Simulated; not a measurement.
# The cost of calculations on Ta2F

The system is a crystal of composition Ta2F. A run at the r²SCAN level (6 atoms, 10×10×4 k mesh) took 17 s, on 1 thread of an Intel Xeon 6975P-C (Granite Rapids). Every run below took under five minutes.

Cell: 6 atoms, space group P4/nmm, edges of 3.242, 3.242 and 11.411 Å, angles of 90°, 19.99 Å³ per atom. Single points with forces and stress, run with an electronic-structure code. Settings: a 10×10×4 k mesh; no spin polarisation. Each one ran with 1 thread of an Intel Xeon 6975P-C (Granite Rapids).

| Method | Basis | Gap (eV) | Pressure (GPa) | Largest force (eV/Å) | Wall time | Notes |
| --- | --- | --- | --- | --- | --- | --- |
| PBE | PAW, 420 eV | none | 0.0 | 0.001 | 76 s | also bands on a path, DOS, Bader charges and populations |
| r²SCAN | PAW, 500 eV | none | −2.4 | 0.411 | 17 s |  |

No ratio is drawn from the two times, since the runs differ in settings.

The r²SCAN run was launched with `dft run input.yaml --threads 1 --pin off --max-ram 2560MiB --backend cpu --events-out ev --progress --plain --runs-dir out`.

Times are wall-clock times, each measured once on a host shared with other jobs, which makes it rough. The times of the program are those of a development build of December 2026. Results belong to these settings; their convergence is not shown here.
